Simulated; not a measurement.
# CH3ClF2O2W: results and run times by method

CH3ClF2O2W has 10 atoms, and is taken here with a charge of +1 and with spin multiplicity 2. A run at the PBE0/def2-SVPD level (198 basis functions) finished in 81 s, on 2 threads of an Arm Neoverse V2. Every run below took under five minutes.

Neighbour distances include: W–Cl 2.29 Å, W–F 1.86 to 1.88 Å, W–O 1.68 to 1.84 Å, C–O 1.40 Å. Single point with forces, computed with an electronic-structure code. Settings: def2-SVPD (198 functions); unrestricted; core potential. B97 took 99 s on 4 threads of an Arm Neoverse V2. Result: energy −916.55241 hartree.

Another geometry was used too. Neighbour distances include: W–Cl 2.32 Å, W–F 1.87 Å, W–O 1.68 to 1.84 Å, C–O 1.39 Å. Single point, run with an electronic-structure code. Settings: def2-SVPD (198 functions); unrestricted; core potential. PBE0 took 81 s on 2 threads of an Arm Neoverse V2. Result: energy −916.17924 hartree.

The PBE0 run was launched with `dft run input.yaml --threads 2 --pin off --max-ram 6090MiB --events-out events.jsonl --progress --plain --runs-dir runs`.

Each time is the wall time of a single run on a shared host, where other jobs can slow it. The times of the program are those of a development build of December 2026. Unless noted, its times include a search for a lower state from other starts. Results belong to these settings; their convergence is not shown here.
